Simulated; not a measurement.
# Timings for C4H6BrFO2: r²SCAN, CCSD(T) and more

C4H6BrFO2 (SMILES CC(Br)C(F)C(=O)O) has 14 atoms, and is taken here as neutral and with spin multiplicity 1. A run at the CCSD(T)/def2-SVP level (160 basis functions) finished in 92 s, on 4 threads of an Arm Neoverse V1. Every run below took under five minutes.

Neighbour distances include: C–Br 1.95 Å, C–F 1.37 Å, C–O 1.20 to 1.33 Å, C–C 1.51 to 1.53 Å. Single points, computed with an electronic-structure code. Hardware for each run: 4 threads of an Arm Neoverse V1.
- MP2 (def2-TZVPP, 349 functions; 16 frozen orbitals): 15 s; energy −2978.38331 hartree, correlation energy −1.65556 hartree
- CCSD(T) (def2-SVP, 160 functions; 16 frozen orbitals): 92 s; energy −2977.33913 hartree, correlation energy −1.40790 hartree

No cost ratio is given, since the runs differ in settings.

Another geometry was used too. Neighbour distances include: C–Br 1.96 Å, C–F 1.37 Å, C–O 1.20 to 1.33 Å, C–C 1.52 to 1.53 Å. Single point, run with an electronic-structure code. Settings: def2-SVP (160 functions); no search from other starts. r²SCAN-D4 took 2.8 s on 4 threads of an Arm Neoverse V1. Result: energy −2979.66768 hartree.

The CCSD(T)/def2-SVP run was launched with `dft run input.yaml --threads 4 --pin off --max-ram 7830MiB --events-out events.jsonl --progress --plain --runs-dir runs`.

Each time is the wall time of a single run on a shared host, where other jobs can slow it. The times of the program are those of a development build of December 2026. Unless noted, its times include a search for a lower state from other starts. Results belong to these settings; their convergence is not shown here.
